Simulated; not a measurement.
# ReP2 at 2 levels of theory: results, times and hardware

The system is a crystal of composition ReP2. A run at the r²SCAN level (6 atoms, 6×10×6 k mesh) took 52 s, on 1 thread of an Arm Neoverse V1. Every run below took under five minutes.

Cell: 6 atoms, space group P2_1/m, edges of 5.260, 3.050 and 6.028 Å, angles of 90°, 105.4° and 90°, 15.54 Å³ per atom. Single points with forces and stress, run with an electronic-structure code. Settings: a 6×10×6 k mesh; no spin polarisation. Each one ran with 1 thread of an Arm Neoverse V1.

| Method | Basis | Gap (eV) | Pressure (GPa) | Largest force (eV/Å) | Wall time | Notes |
| --- | --- | --- | --- | --- | --- | --- |
| PBE | PAW, 420 eV | none | 0.0 | 0.002 | 2.3 min | also bands on a path, DOS, Bader charges, populations and fields on a grid |
| r²SCAN | PAW, 500 eV | none | −2.7 | 0.296 | 52 s |  |

No ratio is drawn from the two times, since the runs differ in settings.

The r²SCAN run was launched with `dft run input.yaml --threads 1 --pin off --max-ram 2560MiB --backend cpu --events-out ev --progress --plain --runs-dir out`.

Times are wall-clock times, each measured once on a host shared with other jobs, which makes it rough. The program was a development build of December 2026, and later builds may differ in speed. The results hold for the settings shown, and need not be converged.
